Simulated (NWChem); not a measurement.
# C2HF2O at 2 levels of theory: results, times and hardware

C2HF2O (SMILES O=C[C](F)F) has 6 atoms, and is taken here as neutral and with spin multiplicity 2. A run at the B3LYP/6-31G* level (77 basis functions) finished in 35 s in NWChem, on 1 thread of an Intel Xeon 6975P-C (Granite Rapids). Every run below took under a minute.

Neighbour distances: C–F 1.31 to 1.32 Å, C–O 1.22 Å, C–C 1.41 Å, C–H 1.10 Å. Single points with forces, computed with NWChem 7.3.0. Settings: unrestricted. Each one ran with 1 thread of an Intel Xeon 6975P-C (Granite Rapids).
- HF (3-21G, 47 functions): 2.5 s; energy −348.07842 hartree
- B3LYP (6-31G*, 77 functions; Cartesian functions): 35 s; energy −351.63949 hartree, dipole 2.18 D

No ratio is drawn from the two times, since the runs differ in settings. ⟨S²⟩ of the unrestricted determinant reaches 0.93, against 0.75 for a pure spin state.

The B3LYP/6-31G* run was launched with `nwchem calc.nw > calc.out`.

Each time is the wall time of a single run on a shared host, where other jobs can slow it. The results hold for the settings shown, and need not be converged.
